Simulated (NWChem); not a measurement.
How long does B3LYP take for C2H5SSi?

C2H5SSi (SMILES C=[C]S[SiH3]) has 9 atoms, and is taken here as neutral and with spin multiplicity 2. A run at the B3LYP/6-31G* level (78 basis functions) needed 39 s in NWChem, on 1 thread of an AMD EPYC 9R45 (Zen 5). Every run below took under a minute.

Neighbour distances include: Si–S 2.17 Å, C–S 1.69 Å, C–C 1.30 Å, Si–H 1.45 to 1.46 Å. Single points with forces, computed with NWChem 7.3.0. Settings: unrestricted. Each run used 1 thread of an AMD EPYC 9R45 (Zen 5).

Method  Basis                  Energy (hartree)  Dipole (D)  Wall time  Notes
HF      3-21G (54 functions)   −761.08012        –           5.1 s
B3LYP   6-31G* (78 functions)  −766.81716        1.42        39 s       Cartesian functions

No cost ratio is given, since the runs differ in settings. ⟨S²⟩ of the unrestricted determinant reaches 0.96, against 0.75 for a pure spin state.

The B3LYP/6-31G* run was launched with:
    nwchem c2h5ssi.nw > c2h5ssi.out

Each time is the wall time of a single run on a host shared with other jobs, which makes it rough. Results belong to these settings; their convergence is not shown here.
